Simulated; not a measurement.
# Timings for InH5S: PBE, PBE0 and more

InH5S has 7 atoms, and is taken here as neutral and with spin multiplicity 3, which need not be its ground state. A run at the PBE0-D4/def2-TZVP level (117 basis functions) needed 5.5 s, on 4 threads of an Arm Neoverse V1. Every run below took under ten seconds.

Neighbour distances: In–S 2.85 Å, In–H 1.73 Å, S–H 1.34 Å. Single points, computed with an electronic-structure code. Settings: def2-TZVP (117 functions); unrestricted; no search from other starts; core potential. Each run used 4 threads of an Arm Neoverse V1.

| Method | Energy (hartree) | Wall time | Notes |
| --- | --- | --- | --- |
| PBE-D4 | −590.93719 | 1.9 s | started from an earlier run |
| r²SCAN-D4 | −591.15201 | 6.5 s | started from an earlier run |
| PBE0-D4 | −590.96532 | 5.5 s |  |

No ratio to PBE-D4 is drawn for r²SCAN-D4 or PBE0-D4, because of different settings or a start from an earlier run.

The PBE0-D4 run was launched with `dft run in.yaml --threads 4 --pin off --events-out ev --progress --plain --max-ram 3916MiB`.

Each time is the wall time of a single run on a shared host, where other jobs can slow it. The program was a development build of December 2026, and later builds may differ in speed. The results hold for the settings shown, and need not be converged.
